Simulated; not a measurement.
# CH6InNO2: results and run times by method

CH6InNO2 (SMILES C[O][In]([NH2])[OH]) has 11 atoms, and is taken here as neutral and with spin multiplicity 1. A geometry optimisation at the r²SCAN0-D4/def2-SVP level (112 basis functions) finished in 2.9 min, on 1 thread of an Arm Neoverse V2.

Neighbour distances at the start include: In–O 2.03 Å, In–N 2.06 Å, C–O 1.41 Å, O–H 0.98 Å. Geometry optimisations, run with an electronic-structure code. Settings: def2-SVP (112 functions); core potential. Hardware for each run: 1 thread of an Arm Neoverse V2.

| Method | Energy (hartree) | Dipole (D) | Wall time |
| --- | --- | --- | --- |
| PBE-D4 | −436.59052 | 1.48 | 27 s |
| r²SCAN0-D4 | −436.73032 | 1.18 | 2.9 min |

No cost ratio is given, because of possibly different numbers of steps.

The r²SCAN0-D4 run was launched with `dft run input.yaml --threads 1 --pin off --max-ram 2560MiB --backend cpu --events-out ev --progress --plain --runs-dir out`.

Each time is the wall time of a single run on a host shared with other jobs, which makes it rough. The times of the program are those of a development build of December 2026. Unless noted, its times include a search for a lower state from other starts. Results belong to these settings; their convergence is not shown here.
